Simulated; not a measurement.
# Timings for H2TeSO: PBE, CCSD(T) and more

H2TeSO has 5 atoms, and is taken here as neutral and with spin multiplicity 1. A run at the CCSD(T)/def2-TZVPP level (151 basis functions) took 42 s, on 2 threads of an Arm Neoverse V2. Every run below took under a minute.

Neighbour distances: Te–S 2.34 Å, S–O 1.64 Å, S–H 1.36 Å, O–H 0.97 Å. Single points, run with an electronic-structure code. Settings: def2-TZVPP (151 functions); core potential. Each one ran with 2 threads of an Arm Neoverse V2.

| Method | Energy (hartree) | Correlation energy (hartree) | HOMO–LUMO gap (eV) | Wall time | Notes |
| --- | --- | --- | --- | --- | --- |
| PBE-D4 | −742.41609 | – | – | 1.5 s |  |
| r²SCAN-D4 | −742.70320 | – | – | 3.9 s |  |
| B3LYP-D4 | −742.77478 | – | – | 2.3 s |  |
| PBE0-D4 | −742.45677 | – | 4.38 | 2.2 s |  |
| ωB97M-V | −742.58410 | – | – | 8.0 s |  |
| CCSD(T) | −741.47327 | −0.90820 | – | 42 s | 10 frozen orbitals |

On like hardware and at like settings, r²SCAN-D4 took about 2.6 times as long as PBE-D4, ωB97M-V about 5.3 times and CCSD(T) about 28 times.

The CCSD(T) run was launched with `dft run in.yaml --threads 2 --pin off --events-out ev --progress --plain --max-ram 4352MiB`.

Times are wall-clock times, each measured once on a host shared with other jobs, which makes it rough. The program was a development build of December 2026, and later builds may differ in speed. Unless noted, its times include a search for a lower state from other starts. The results hold for the settings shown, and need not be converged.
